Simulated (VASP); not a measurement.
# The cost of calculations on BaB2F8

The system is a disordered cell of composition BaB2F8. A run at the r²SCAN level (11 atoms, 4×4×4 shifted k mesh) took 14 min in VASP, with 1 MPI rank on an AMD EPYC 7R13 (Zen 3).

Cell: 11 atoms, edges of 5.538, 5.295 and 5.319 Å, angles of 96.3°, 108.7° and 79.1°, 13.17 Å³ per atom. Single points with forces and stress, computed with VASP 6.6.1. Settings: a 4×4×4 shifted k mesh; no spin polarisation.
- PBE (plane waves to 520 eV with PAW (B, Ba_sv, F)): 12 min with 1 MPI rank on an Intel Xeon Platinum 8488C (Sapphire Rapids); no gap, pressure 8.9 GPa, largest force 10.775 eV/Å
- r²SCAN (plane waves to 580 eV with PAW (B, Ba_sv, F)): 14 min with 1 MPI rank on an AMD EPYC 7R13 (Zen 3); no gap, pressure 6.0 GPa, largest force 11.091 eV/Å

No cost ratio is given, since the runs differ in hardware and settings. The forces show that the atoms are well away from equilibrium. The time of r²SCAN includes a first step with PBE, which took 3.6 min.

Each step of the r²SCAN run was launched with `mpirun -np 1 vasp_std > vasp.out`.

Each time is the wall time of a single run on a host shared with other jobs, which makes it rough. Results belong to these settings; their convergence is not shown here.
